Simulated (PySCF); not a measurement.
# CHBr3: results and run times by method

CHBr3 has 5 atoms, and is taken here as neutral and with spin multiplicity 1. A run at the ωB97X-D3(BJ)/ma-def2-TZVP level (197 basis functions) finished in 11 s in PySCF, on 1 thread of an Intel Xeon Platinum 8559C (Emerald Rapids). Every run below took under a minute.

Neighbour distances: C–Br 1.92 Å, C–H 1.09 Å. No bond of normal length joins CHBr2 and Br, which come within 2.70 Å. Single points, run with PySCF 2.14.0 (with in-house routines). Settings: density fitting. Each one ran with 1 thread of an Intel Xeon Platinum 8559C (Emerald Rapids).

| Method | Basis | Energy (hartree) | HOMO–LUMO gap (eV) | Dipole (D) | Wall time |
| --- | --- | --- | --- | --- | --- |
| M06 | ma-def2-SVP (131 functions) | −7759.82148 | 3.45 | 3.27 | 8.0 s |
| ωB97X-D3(BJ) | ma-def2-TZVP (197 functions) | −7760.86315 | 7.58 | 3.55 | 11 s |

No ratio is drawn from the two times, since the runs differ in settings.

Times are wall-clock times, each measured once on a shared host, where other jobs can slow it. Results belong to these settings; their convergence is not shown here.
